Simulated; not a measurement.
# C2H4Mg at 2 levels of theory: results, times and hardware

C2H4Mg has 7 atoms, and is taken here as neutral and with spin multiplicity 1. A run at the r²SCAN-D4/def2-SVP level (66 basis functions) needed 4.2 s, on 1 thread of an AMD EPYC (Zen 3). Every run below took under ten seconds.

Neighbour distances: Mg–C 2.04 Å, C–C 1.52 Å, C–H 1.09 to 1.13 Å. Single points, computed with an electronic-structure code. Each run used 1 thread of an AMD EPYC (Zen 3).
- r²SCAN-D4 (def2-SVP, 66 functions; no search from other starts): 4.2 s; energy −278.35530 hartree
- HF (STO-3G, 23 functions): 0.60 s; energy −274.04646 hartree

No cost ratio is given, since the runs differ in settings.

The r²SCAN-D4/def2-SVP run was launched with `dft run input.yaml --threads 1 --pin off --max-ram 2610MiB --events-out events.jsonl --progress --plain --runs-dir runs`.

Times are wall-clock times, each measured once on a host shared with other jobs, which makes it rough. The program was a development build of December 2026, and later builds may differ in speed. Unless noted, its times include a search for a lower state from other starts. The results hold for the settings shown, and need not be converged.
